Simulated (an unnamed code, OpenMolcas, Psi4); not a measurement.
# CH3FSn: results and run times by method

CH3FSn has 6 atoms, and is taken here as neutral and with spin multiplicity 1. A run at the CCSD(T)/def2-TZVPP level (154 basis functions) finished in 3.6 s in the unnamed code, on 8 threads of an Intel Xeon 6975P-C (Granite Rapids).

Neighbour distances: Sn–F 1.95 Å, Sn–C 2.18 Å, C–H 1.09 Å. The geometry need not be a minimum. Single points, computed with the unnamed code. Settings: core potential. Each one ran with 8 threads of an Intel Xeon 6975P-C (Granite Rapids).

| Method | Basis | Energy (hartree) | Correlation energy (hartree) | HOMO–LUMO gap (eV) | Wall time | Notes |
| --- | --- | --- | --- | --- | --- | --- |
| BLYP-D4 | def2-TZVPP (154 functions) | −354.08524 | – | – | 0.35 s |  |
| PBE-D4 | def2-TZVPP (154 functions) | −354.00237 | – | – | 0.35 s |  |
| B97M-V | def2-TZVPP (154 functions) | −354.11351 | – | – | 0.95 s |  |
| r²SCAN-D4 | def2-TZVPP (154 functions) | −354.16472 | – | – | 0.55 s |  |
| B3LYP-D4 | def2-TZVPP (154 functions) | −354.23774 | – | – | 0.40 s |  |
| PBE0-D4 | def2-TZVPP (154 functions) | −354.01174 | – | 4.15 | 0.40 s |  |
| ωB97M-V | def2-TZVPP (154 functions) | −354.05281 | – | – | 0.95 s |  |
| B2PLYP | def2-TZVPP (154 functions) | −353.85317 | – | – | 0.75 s | 6 frozen orbitals |
| MP2 | def2-QZVPP (286 functions) | −353.49534 | −0.98982 | – | 2.2 s | 6 frozen orbitals |
| RPA@PBE | def2-TZVPP (154 functions) | −353.56236 | −1.11118 | – | 1.1 s | 6 frozen orbitals |
| CCSD(T) | def2-TZVPP (154 functions) | −353.26735 | −0.77130 | – | 3.6 s | 6 frozen orbitals |

On like hardware and at like settings, CCSD(T)/def2-TZVPP took about 3.1 times as long as RPA@PBE/def2-TZVPP.

Neighbour distances: Sn–F 1.95 Å, Sn–C 2.18 Å, C–H 1.09 Å. Single points, run with OpenMolcas 26.06. Each run used 1 thread of an Arm Neoverse V2.

| Method | Basis | Energy (hartree) | Correlation energy (hartree) | HOMO–LUMO gap (eV) | Dipole (D) | Notes |
| --- | --- | --- | --- | --- | --- | --- |
| PBE | def2-SVP (69 functions) | −353.80909 | – | 2.35 | 2.27 | core potential; also forces |
| TPSS | def2-SVP (69 functions) | −353.89237 | – | 2.48 | 2.30 | core potential; also forces |
| HF | def2-SVP (69 functions) | −352.31012 | – | 9.21 | 2.99 | core potential; also forces |
| PBE0 | def2-SVP (69 functions) | −353.82262 | – | 4.15 | 2.56 | core potential; also forces |
| MP2 | def2-SVP (69 functions) | −352.73569 | −0.42557 | – | – | 6 frozen orbitals; core potential |
| CISD | ANO-RCC-VDZ (55 functions) | −6311.89731 | −0.25250 | – | – | 20 frozen orbitals; DKH2 |
| CCSD(T) | LANL2DZ (32 functions) | −142.61007 | −0.27159 | – | – | 2 frozen orbitals; core potential |

The geometry is the same as just above. Single points, computed with Psi4 1.11. Settings: core potential.

| Method | Basis | Energy (hartree) | Correlation energy (hartree) | HOMO–LUMO gap (eV) | Dipole (D) | Hardware | Notes |
| --- | --- | --- | --- | --- | --- | --- | --- |
| PBE | def2-SVP (69 functions) | −353.80908 | – | 2.35 | 2.27 | 1 thread, Intel Xeon Platinum 8259CL (Cascade Lake) | also forces |
| TPSS | def2-SVP (69 functions) | −353.89236 | – | 2.48 | 2.30 | 1 thread, AMD EPYC 9B14 (Zen 4) | also forces |
| HF | def2-SVP (69 functions) | −352.31012 | – | 9.21 | 2.99 | 1 thread, Intel Xeon Platinum 8259CL (Cascade Lake) | also forces |
| PBE0 | def2-SVP (69 functions) | −353.82262 | – | 4.15 | 2.56 | 1 thread, AMD EPYC 9B14 (Zen 4) |  |
| MP2 | def2-TZVP (130 functions) | −353.22716 | −0.73221 | – | – | 1 thread, Intel Xeon Platinum 8259CL (Cascade Lake) | 6 frozen orbitals |

No ratio to PBE/def2-SVP is drawn for TPSS/def2-SVP, PBE0/def2-SVP or MP2/def2-TZVP, since the runs differ in hardware or settings.

The CCSD(T)/def2-TZVPP run was launched with `dft run in.yaml --threads 8 --pin off --events-out ev --progress --plain --max-ram 19148MiB`.

Times are wall-clock times, each measured once on a host shared with other jobs, which makes it rough. The times of the unnamed code are those of a development build of December 2026. Unless noted, its times include a search for a lower state from other starts. Results belong to these settings; their convergence is not shown here.
